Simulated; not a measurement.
# MnCu: results and run times by method

The system is a crystal of composition MnCu. A run at the r²SCAN level (2 atoms, 18×18×18 k mesh) took 48 s, on 1 thread of an Arm Neoverse V2.

Cell: 2 atoms, space group R-3m, edges of 4.555 Å, angles of 32.6°, 12.20 Å³ per atom. Single points with forces and stress, run with an electronic-structure code. Settings: an 18×18×18 k mesh; no spin polarisation.
- PBE (plane waves to 420 eV with PAW): 14 s on 1 thread of an Intel Xeon at 2.7 GHz; no gap, pressure −13.1 GPa
- r²SCAN (plane waves to 500 eV with PAW): 48 s on 1 thread of an Arm Neoverse V2; no gap, pressure −19.4 GPa

No cost ratio is given, since the runs differ in hardware and settings.

The r²SCAN run was launched with `dft run input.yaml --threads 1 --pin off --max-ram 2560MiB --backend cpu --events-out ev --progress --plain --runs-dir out`.

Times are wall-clock times, each measured once on a shared host, where other jobs can slow it. The program was a development build of December 2026, and later builds may differ in speed. Results belong to these settings; their convergence is not shown here.
